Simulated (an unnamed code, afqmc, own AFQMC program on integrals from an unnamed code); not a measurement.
# AlH4: results and run times by method

AlH4 has 5 atoms, and is taken here with a charge of +1 and with spin multiplicity 1. A run at the CCSD(T)/def2-QZVPP level (190 basis functions) finished in 10 s in the unnamed code, on 1 thread of an Arm Neoverse V2.

Neighbour distances: Al–H 1.55 Å, H–H 0.77 Å. No bond of normal length joins AlH2 and H2, which come within 2.08 Å. The geometry need not be a minimum. Single points, run with the unnamed code.

| Method | Basis | Energy (hartree) | Correlation energy (hartree) | HOMO–LUMO gap (eV) | Wall time | Hardware | Notes |
| --- | --- | --- | --- | --- | --- | --- | --- |
| BLYP | cc-pVDZ (38 functions) | −244.46921 | – | – | 0.39 s | 1 thread, Arm Neoverse V2 |  |
| PBE | cc-pVDZ (38 functions) | −244.32321 | – | 5.68 | 0.36 s | 1 thread, Arm Neoverse V2 |  |
| r²SCAN | cc-pVDZ (38 functions) | −244.44129 | – | – | 0.86 s | 1 thread, Arm Neoverse V2 |  |
| HF | STO-3G (13 functions) | −241.08304 | – | 18.23 | 0.09 s | 1 thread, Arm Neoverse V2 | also forces |
| B3LYP | cc-pVDZ (38 functions) | −244.50443 | – | – | 0.39 s | 1 thread, Arm Neoverse V2 |  |
| PBE0 | cc-pVDZ (38 functions) | −244.35346 | – | 7.81 | 0.45 s | 1 thread, Arm Neoverse V2 |  |
| ωB97M-V | cc-pVDZ (38 functions) | −244.43967 | – | 11.72 | 1.7 s | 1 thread, Arm Neoverse V2 |  |
| PBE-QIDH | cc-pVDZ (38 functions) | −244.26236 | – | – | 0.57 s | 1 thread, Arm Neoverse V2 | 5 frozen orbitals |
| MP2 | def2-mTZVP (34 functions) | −243.96622 | −0.05596 | – | 0.12 s | 1 thread, AMD EPYC 9R45 (Zen 5) | 5 frozen orbitals |
| RPA@PBE | cc-pVDZ (38 functions) | −244.10081 | −0.19365 | – | 0.57 s | 1 thread, Arm Neoverse V2 | 5 frozen orbitals |
| SC-NEVPT2(2,2) | cc-pVDZ (38 functions) | −243.99805 | – | – | 0.60 s | 1 thread, Arm Neoverse V2 | frozen core |
| CCSD(T) | cc-pVDZ (38 functions) | −244.02303 | −0.10596 | – | 0.24 s | 1 thread, Arm Neoverse V2 | 5 frozen orbitals |
| CCSD(T) | def2-QZVPP (190 functions) | −244.06141 | −0.12583 | – | 10 s | 1 thread, Arm Neoverse V2 | 5 frozen orbitals |
| BCCD(T) | cc-pVDZ (38 functions) | −244.02304 | −0.10597 | – | 0.27 s | 1 thread, Arm Neoverse V2 | 5 frozen orbitals |
| CCSDT(Q) | cc-pVDZ (38 functions) | −244.02336 | −0.10629 | – | 0.99 s | 1 thread, Arm Neoverse V2 | 5 frozen orbitals |
| CCSDTQ | 6-31G (21 functions) | −243.94007 | −0.06964 | – | 6.5 s | 1 × NVIDIA H100 + 1 thread, AMD EPYC 7R13 (Zen 3) | 5 frozen orbitals |
| full CI | cc-pVDZ (38 functions) | −244.02337 | – | – | 22 s | 1 thread, Arm Neoverse V2 | 5 frozen orbitals |

No ratio to PBE/cc-pVDZ is drawn for the higher levels, because of different hardware or settings or a very short run. CCSDT(Q)/cc-pVDZ lies 0.33 millihartree below CCSD(T)/cc-pVDZ.

The geometry is the same as above. Single points, run with afqmc (an in-house AFQMC program). Settings: 6 correlated electrons; integrals made beforehand.

| Method | Basis | Energy (hartree) | Hardware | Notes |
| --- | --- | --- | --- | --- |
| AFQMC/HF | 6-31G (21 functions) | −243.94114 | 1 × NVIDIA H100 + 2 threads, AMD EPYC 7R13 (Zen 3) | phaseless, with the HF trial state; statistical error 0.43 millihartree |
| AFQMC/HF | cc-pVDZ (38 functions) | −244.02515 | 1 thread, Arm Neoverse V1 | phaseless, with the HF trial state; statistical error 0.84 millihartree |

The CCSD(T)/def2-QZVPP run was launched with `dft run in.yaml --threads 1 --pin off --events-out ev --progress --plain --max-ram 2393MiB`.

Each time is the wall time of a single run on a shared host, where other jobs can slow it. Other jobs may have used the GPU too. The unnamed code was a development build of December 2026, and later builds may differ in speed. Unless noted, its times include a search for a lower state from other starts. Results belong to these settings; their convergence is not shown here.
